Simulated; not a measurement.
Timings for YGa47N47: r²SCAN and HSE06

The system is a supercell of composition YGa47N47. A run at the HSE06 level (95 atoms, 1×1×1 shifted k mesh) needed 73 s, on one NVIDIA H100 GPU and 4 threads of an AMD EPYC 7R13 (Zen 3). Every run below took under five minutes.

Cell: 95 atoms, edges of 11.150, 11.150 and 10.487 Å, angles of 90°, 90° and 120°, 11.88 Å³ per atom. Single points with forces, computed with an electronic-structure code. Settings: a 1×1×1 shifted k mesh; spin-polarised; total moment held. Each one ran with one NVIDIA H100 GPU and 4 threads of an AMD EPYC 7R13 (Zen 3).

Method  Basis                         Gap (eV)  Largest force (eV/Å)  Net moment (μB)  Wall time
r²SCAN  PAW (an earlier set), 500 eV  0.86      0.238                 1.00             9.4 s
HSE06   PAW (an earlier set), 420 eV  1.29      0.372                 1.00             73 s

No cost ratio is given, since the runs differ in settings.

Times are wall-clock times, each measured once on a host shared with other jobs, which makes it rough. Other jobs may have used the GPU too. The program was a development build of December 2026, and later builds may differ in speed. With spin, its times can include a search for a lower state. Gaps lie between the cell's highest filled and lowest empty level on the k mesh. The results hold for the settings shown, and need not be converged.
